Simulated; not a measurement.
# C2H5CuO2: results and run times by method

C2H5CuO2 (SMILES C[O+]([CuH-])C=O) has 10 atoms, and is taken here as neutral and with spin multiplicity 1. A run at the r²SCAN-D4/def2-SVP level (112 basis functions) finished in 1.2 s, on 2 threads of an Intel Xeon 6975P-C (Granite Rapids).

Neighbour distances: Cu–O 1.95 Å, C–O 1.19 to 1.43 Å, Cu–H 1.43 Å, C–H 1.09 to 1.10 Å. Single points, run with an electronic-structure code. Hardware for each run: 2 threads of an Intel Xeon 6975P-C (Granite Rapids).
- r²SCAN-D4 (def2-SVP, 112 functions; no search from other starts): 1.2 s; energy −1869.62058 hartree
- HF (STO-3G, 43 functions): 0.88 s; energy −1845.56343 hartree

No ratio is drawn from the two times, since the runs differ in settings.

The r²SCAN-D4/def2-SVP run was launched with `dft run input.yaml --threads 2 --pin off --max-ram 4350MiB --events-out events.jsonl --progress --plain --runs-dir runs`.

Times are wall-clock times, each measured once on a host shared with other jobs, which makes it rough. The times of the program are those of a development build of December 2026. Unless noted, its times include a search for a lower state from other starts. Results belong to these settings; their convergence is not shown here.
